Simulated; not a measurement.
# The cost of calculations on BGeHO

BGeHO (SMILES O=[B][GeH]) has 4 atoms, and is taken here as neutral and with spin multiplicity 1. A run at the CCSD(T)/def2-TZVPP level (124 basis functions) took 24 s, on 1 thread of an Arm Neoverse V2. Every run below took under a minute.

Neighbour distances: B–Ge 2.11 Å, B–O 1.21 Å, Ge–H 1.59 Å. Single points, run with an electronic-structure code. Hardware for each run: 1 thread of an Arm Neoverse V2.

| Method | Basis | Energy (hartree) | Correlation energy (hartree) | HOMO–LUMO gap (eV) | Dipole (D) | Wall time | Notes |
| --- | --- | --- | --- | --- | --- | --- | --- |
| PBE0 | def2-TZVPD (140 functions) | −2177.33724 | – | 3.75 | 3.54 | 4.8 s | also forces |
| CCSD(T) | def2-TZVPP (124 functions) | −2176.12392 | −0.58134 | – | – | 24 s | 11 frozen orbitals |

No ratio is drawn from the two times, since the runs differ in settings.

Another geometry was used too. Neighbour distances: B–Ge 2.10 Å, B–O 1.19 Å, Ge–H 1.60 Å. Single point, computed with an electronic-structure code. Settings: def2-SVP (65 functions); no search from other starts. r²SCAN-D4 took 1.5 s on 1 thread of an Arm Neoverse V2. Result: energy −2177.27548 hartree.

The CCSD(T)/def2-TZVPP run was launched with `dft run input.yaml --threads 1 --pin off --max-ram 2610MiB --events-out events.jsonl --progress --plain --runs-dir runs`.

Each time is the wall time of a single run on a host shared with other jobs, which makes it rough. The program was a development build of December 2026, and later builds may differ in speed. Unless noted, its times include a search for a lower state from other starts. Results belong to these settings; their convergence is not shown here.
